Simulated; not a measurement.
# The cost of calculations on BaSi17N24

The system is a supercell of composition BaSi17N24 with a charge of −1 per cell. A run at the HSE06 level (42 atoms, 1×1×1 shifted k mesh) took 85 s, on 7 threads of an Arm Neoverse V2.

Starting cell: 42 atoms, edges of 7.625, 7.625 and 8.731 Å, angles of 90°, 90° and 120°, 10.47 Å³ per atom. Relaxation of the atoms, run with an electronic-structure code. Further output: populations. Settings: plane waves to 420 eV with PAW; a 1×1×1 shifted k mesh; spin-polarised; symmetry off. PBEsol took 52 s on 7 threads of an Arm Neoverse V2. Result: gap 0.65 eV, net moment 1.00 μB.

Cell: 42 atoms, edges of 7.625, 7.625 and 8.731 Å, angles of 90°, 90° and 120°, 10.47 Å³ per atom. Its atoms' positions may differ from those above. Single point with forces, populations and analysis of states, computed with an electronic-structure code. Settings: plane waves to 420 eV with PAW; a 1×1×1 shifted k mesh; spin-polarised; symmetry off. HSE06 took 85 s on 7 threads of an Arm Neoverse V2. Result: gap 2.11 eV, largest force 0.633 eV/Å, net moment 1.00 μB.

The forces show that the atoms are well away from equilibrium.

The HSE06 run was launched with `dft run in.yaml --threads 7 --pin off --max-ram 13300MiB --runs-dir r --events-out ev --progress --plain`.

Each time is the wall time of a single run on a shared host, where other jobs can slow it. The times of the program are those of a development build of December 2026. With spin, its times can include a search for a lower state. Gaps lie between the cell's highest filled and lowest empty level on the k mesh. The 1×1×1 mesh is coarse, and a denser one would cost more. The results hold for the settings shown, and need not be converged.
